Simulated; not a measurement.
# C6H14Cl2Ge: results and run times by method

C6H14Cl2Ge has 23 atoms, and is taken here as neutral and with spin multiplicity 1. A run at the MP2/def2-SVP level (222 basis functions) finished in 7.5 s, on 4 threads of an Arm Neoverse V1, building on an earlier run. Every run below took under a minute.

Neighbour distances: Ge–Cl 2.20 Å, Ge–C 1.98 Å, C–C 1.53 Å, C–H 1.11 Å. Single points, computed with an electronic-structure code. Settings: no search from other starts. Hardware for each run: 4 threads of an Arm Neoverse V1.

| Method | Basis | Energy (hartree) | Correlation energy (hartree) | HOMO–LUMO gap (eV) | Dipole (D) | Wall time | Notes |
| --- | --- | --- | --- | --- | --- | --- | --- |
| PBE-D4 | def2-TZVP (392 functions) | −3233.69187 | – | 5.37 | – | 9.0 s | started from an earlier run |
| r²SCAN-D4 | def2-TZVP (392 functions) | −3234.49034 | – | 5.90 | – | 18 s | started from an earlier run |
| HF | STO-3G (80 functions) | −3193.68585 | – | 16.53 | – | 0.70 s |  |
| B3LYP-D4 | def2-TZVP (392 functions) | −3234.82310 | – | 7.07 | – | 19 s | started from an earlier run |
| PBE0-D4 | def2-TZVP (392 functions) | −3233.86426 | – | 7.56 | 3.37 | 30 s | started from an earlier run; also forces |
| PBE-QIDH | def2-TZVP (392 functions) | −3233.30956 | – | – | – | 32 s | 25 frozen orbitals; started from an earlier run |
| MP2 | def2-SVP (222 functions) | −3230.48467 | −1.36652 | – | – | 7.5 s | 25 frozen orbitals; started from an earlier run |

No ratio to PBE-D4/def2-TZVP is drawn for the higher levels, because of different settings or a start from an earlier run.

The MP2/def2-SVP run was launched with `dft run in.yaml --threads 4 --pin off --events-out ev --progress --plain --max-ram 6963MiB`.

Each time is the wall time of a single run on a host shared with other jobs, which makes it rough. The times of the program are those of a development build of December 2026. Results belong to these settings; their convergence is not shown here.
